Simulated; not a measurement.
# InGa3P4 at 4 levels of theory: results, times and hardware

The system is a crystal of composition InGa3P4. A run at the HSE06 level (8 atoms, 4×2×4 k mesh) finished in 1.7 min, on 4 threads of an Intel Xeon Platinum 8488C (Sapphire Rapids).

Cell: 8 atoms, space group Pmm2, edges of 3.927, 7.874 and 5.570 Å, angles of 90°, 21.53 Å³ per atom. Single points with forces, stress and bands on a path, computed with an electronic-structure code. Settings: no spin polarisation. Hardware for each run: 4 threads of an Intel Xeon Platinum 8488C (Sapphire Rapids).

| Method | Basis | k mesh | Gap (eV) | Pressure (GPa) | Largest force (eV/Å) | Wall time |
| --- | --- | --- | --- | --- | --- | --- |
| PBE | PAW, 420 eV | 6×4×6 | 1.29 | 2.2 | 0.032 | 15 s |
| r²SCAN | PAW, 500 eV | 6×4×6 | 1.69 | 0.0 | 0.002 | 16 s |
| HSE06 | PAW, 420 eV | 4×2×4 | 2.16 | 0.5 | 0.075 | 1.7 min |
| PBE0 | PAW, 420 eV | 4×2×4 | 2.82 | 0.2 | 0.076 | 1.7 min |

No ratio to PBE is drawn for r²SCAN, HSE06 or PBE0, since the runs differ in settings.

Starting cell: 8 atoms, space group Pmm2, edges of 3.967, 7.950 and 5.622 Å, angles of 90°, 22.16 Å³ per atom. Relaxation of cell and atoms, run with an electronic-structure code. Settings: plane waves to 500 eV with PAW; a 6×4×4 k mesh; no spin polarisation. r²SCAN took 39 s on 4 threads of an Intel Xeon Platinum 8488C (Sapphire Rapids). Result: relaxed volume 21.53 Å³/atom, gap 1.69 eV.

The HSE06 run was launched with `dft run input.yaml --threads 4 --pin off --max-ram 6451MiB --backend cpu --events-out ev --progress --plain --runs-dir out`.

Times are wall-clock times, each measured once on a host shared with other jobs, which makes it rough. The program was a development build of December 2026, and later builds may differ in speed. Gaps are read on the k mesh, which can miss the band edges. Results belong to these settings; their convergence is not shown here.
